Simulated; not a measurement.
# The cost of calculations on GeH3Br

GeH3Br has 5 atoms, and is taken here as neutral and with spin multiplicity 3, which need not be its ground state. A run at the PBE0-D4/def2-TZVP level (114 basis functions) needed 6.5 s, on 4 threads of an Intel Xeon Platinum 8259CL (Cascade Lake). Every run below took under ten seconds.

Neighbour distances: Ge–Br 2.33 Å, Ge–H 1.54 Å. Single points, computed with an electronic-structure code. Settings: def2-TZVP (114 functions); unrestricted; no search from other starts. Each one ran with 4 threads of an Intel Xeon Platinum 8259CL (Cascade Lake).

| Method | Energy (hartree) | Wall time | Notes |
| --- | --- | --- | --- |
| PBE-D4 | −4652.08347 | 2.4 s | started from an earlier run |
| r²SCAN-D4 | −4652.75935 | 4.4 s | started from an earlier run |
| PBE0-D4 | −4652.22175 | 6.5 s |  |

No ratio to PBE-D4 is drawn for r²SCAN-D4 or PBE0-D4, because of different settings or a start from an earlier run.

The PBE0-D4 run was launched with `dft run in.yaml --threads 4 --pin off --events-out ev --progress --plain --max-ram 3916MiB`.

Each time is the wall time of a single run on a shared host, where other jobs can slow it. The times of the program are those of a development build of December 2026. Results belong to these settings; their convergence is not shown here.
